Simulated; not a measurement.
# The cost of calculations on HfGa2

The system is a crystal of composition HfGa2. A run at the r²SCAN level (6 atoms, 8×8×8 k mesh) finished in 23 s, on 1 thread of an Arm Neoverse V2. Every run below took under five minutes.

Cell: 6 atoms, space group Fd-3m, edges of 5.255 Å, angles of 60°, 17.10 Å³ per atom. Single points with forces and stress, run with an electronic-structure code. Settings: an 8×8×8 k mesh; no spin polarisation. Each one ran with 1 thread of an Arm Neoverse V2.

| Method | Basis | Gap (eV) | Pressure (GPa) | Wall time | Notes |
| --- | --- | --- | --- | --- | --- |
| PBE | PAW, 420 eV | none | 0.0 | 63 s | also bands on a path, DOS, Bader charges, populations and fields on a grid |
| r²SCAN | PAW, 500 eV | none | −3.6 | 23 s |  |

No cost ratio is given, since the runs differ in settings.

Starting cell: 6 atoms, space group Fd-3m, edges of 5.204 Å, angles of 60°, 16.61 Å³ per atom. Relaxation of cell and atoms, run with an electronic-structure code. Settings: plane waves to 500 eV with PAW; an 8×8×8 k mesh; no spin polarisation. r²SCAN took 65 s on 1 thread of a virtual AMD Turin (Zen 5). Result: relaxed volume 16.59 Å³/atom, gap 0.06 eV.

The r²SCAN (single point) run was launched with `dft run input.yaml --threads 1 --pin off --max-ram 2560MiB --backend cpu --events-out ev --progress --plain --runs-dir out`.

Each time is the wall time of a single run on a shared host, where other jobs can slow it. The program was a development build of December 2026, and later builds may differ in speed. Gaps are read on the k mesh, which can miss the band edges. Results belong to these settings; their convergence is not shown here.
